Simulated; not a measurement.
# How long does HSE06 take for Ba7BeSn8O24?

The system is a supercell of composition Ba7BeSn8O24 with a charge of −1 per cell. A run at the HSE06 level (40 atoms, 1×1×1 shifted k mesh) took 49 s, on one NVIDIA H100 GPU and 2 threads of an AMD EPYC 7R13 (Zen 3). Every run below took under a minute.

Cell: 40 atoms, edges of 8.244 Å, angles of 90°, 14.01 Å³ per atom. Single point with forces, populations and analysis of states, run with an electronic-structure code. Settings: plane waves to 420 eV with PAW; a 1×1×1 shifted k mesh; spin-polarised; symmetry off. HSE06 took 49 s on one NVIDIA H100 GPU and 2 threads of an AMD EPYC 7R13 (Zen 3). Result: gap 0.50 eV, largest force 0.116 eV/Å, net moment 1.00 μB.

At one k point in this cell, the results of HSE06 may be off.

Starting cell: 40 atoms, edges of 8.244 Å, angles of 90°, 14.01 Å³ per atom. Its atoms' positions may differ from those above. Relaxation of the atoms, computed with an electronic-structure code. Further output: populations and fields on a grid. Settings: plane waves to 420 eV with PAW; a 1×1×1 shifted k mesh; spin-polarised; symmetry off. PBEsol took 52 s on one NVIDIA H100 GPU and 2 threads of an AMD EPYC 7R13 (Zen 3). Result: gap 0.07 eV, net moment 0.95 μB.

The HSE06 run was launched with `dft run in.yaml --threads 2 --pin off --max-ram 30400MiB --runs-dir r --events-out ev --progress --plain --backend cuda --devices 0, --max-vram 18GiB`.

Each time is the wall time of a single run on a shared host, where other jobs can slow it. Other jobs may have used the GPU too. The program was a development build of December 2026, and later builds may differ in speed. With spin, its times can include a search for a lower state. Gaps lie between the cell's highest filled and lowest empty level on the k mesh. The 1×1×1 mesh is coarse, and a denser one would cost more. The results hold for the settings shown, and need not be converged.
